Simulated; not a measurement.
# What PBEsol and HSE06 cost for Be31CrSe32

The system is a supercell of composition Be31CrSe32 with a charge of −1 per cell. A run at the HSE06 level (64 atoms, 1×1×1 shifted k mesh) took 38 s, on one NVIDIA GB200 GPU and 8 threads of an Arm Neoverse V2.

Cell: 64 atoms, edges of 10.258 Å, angles of 90°, 16.86 Å³ per atom. Single point with forces, populations and analysis of states, computed with an electronic-structure code. Settings: plane waves to 420 eV with PAW; a 1×1×1 shifted k mesh; spin-polarised; symmetry off. HSE06 took 38 s on one NVIDIA GB200 GPU and 8 threads of an Arm Neoverse V2. Result: largest force 0.297 eV/Å.

At one k point in this cell, the results of HSE06 may be off.

Starting cell: 64 atoms, edges of 10.258 Å, angles of 90°, 16.86 Å³ per atom. Its atoms' positions may differ from those above. Relaxation of the atoms, run with an electronic-structure code. Further output: populations. Settings: plane waves to 420 eV with PAW; a 1×1×1 shifted k mesh; spin-polarised; symmetry off. PBEsol took 5.4 s on one NVIDIA GB200 GPU and 8 threads of an Arm Neoverse V2. Result: gap 1.18 eV, net moment 5.00 μB.

The HSE06 run was launched with `dft run in.yaml --threads 8 --pin off --max-ram 118750MiB --runs-dir r --events-out ev --progress --plain --backend cuda --devices 0, --max-vram 170GiB`.

Each time is the wall time of a single run on a host shared with other jobs, which makes it rough. Other jobs may have used the GPU too. The program was a development build of December 2026, and later builds may differ in speed. With spin, its times can include a search for a lower state. Gaps lie between the cell's highest filled and lowest empty level on the k mesh. Results belong to these settings; their convergence is not shown here.
